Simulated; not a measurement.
# What HF and r²SCAN cost for CH2AlGaO

CH2AlGaO (SMILES [AlH2][O][C][Ga]) has 6 atoms, and is taken here as neutral and with spin multiplicity 3, which need not be its ground state. A run at the r²SCAN-D4/def2-SVP level (88 basis functions) needed 2.8 s, on 2 threads of an Arm Neoverse V1. Every run below took under ten seconds.

Neighbour distances: Ga–C 2.04 Å, Al–O 1.66 Å, C–O 1.32 Å, Al–H 1.53 to 1.54 Å. Single points, run with an electronic-structure code. Settings: unrestricted. Each run used 2 threads of an Arm Neoverse V1.

| Method | Basis | Energy (hartree) | Wall time | Notes |
| --- | --- | --- | --- | --- |
| r²SCAN-D4 | def2-SVP (88 functions) | −2281.22883 | 2.8 s | no search from other starts |
| HF | STO-3G (39 functions) | −2252.36398 | 7.5 s |  |

No cost ratio is given, since the runs differ in settings. ⟨S²⟩ of the unrestricted determinant reaches 2.82, against 2.00 for a pure spin state.

The r²SCAN-D4/def2-SVP run was launched with `dft run input.yaml --threads 2 --pin off --max-ram 4350MiB --events-out events.jsonl --progress --plain --runs-dir runs`.

Times are wall-clock times, each measured once on a host shared with other jobs, which makes it rough. The times of the program are those of a development build of December 2026. Unless noted, its times include a search for a lower state from other starts. Results belong to these settings; their convergence is not shown here.
